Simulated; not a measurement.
# Timings for B3N4: PBE, PBE0 and more

B3N4 has 7 atoms, and is taken here with a charge of +1 and with spin multiplicity 1. A run at the PBE0-D4/def2-TZVP level (217 basis functions) took 1.8 s, on 4 threads of an AMD EPYC 7B13 (Zen 3). Every run below took under ten seconds.

Neighbour distances: N–N 1.39 Å, B–N 1.34 to 1.37 Å, B–B 1.93 to 2.02 Å. Single points, run with an electronic-structure code. Settings: def2-TZVP (217 functions); no search from other starts. Each one ran with 4 threads of an AMD EPYC 7B13 (Zen 3).

| Method | Energy (hartree) | HOMO–LUMO gap (eV) | Wall time | Notes |
| --- | --- | --- | --- | --- |
| PBE-D4 | −292.97672 | 0.84 | 1.4 s | started from an earlier run |
| r²SCAN-D4 | −293.15904 | 1.19 | 2.5 s | started from an earlier run |
| PBE0-D4 | −292.96470 | 3.41 | 1.8 s |  |

No ratio to PBE-D4 is drawn for r²SCAN-D4 or PBE0-D4, because of different settings or a start from an earlier run.

The PBE0-D4 run was launched with `dft run in.yaml --threads 4 --pin off --events-out ev --progress --plain --max-ram 4787MiB`.

Each time is the wall time of a single run on a shared host, where other jobs can slow it. The times of the program are those of a development build of December 2026. The results hold for the settings shown, and need not be converged.
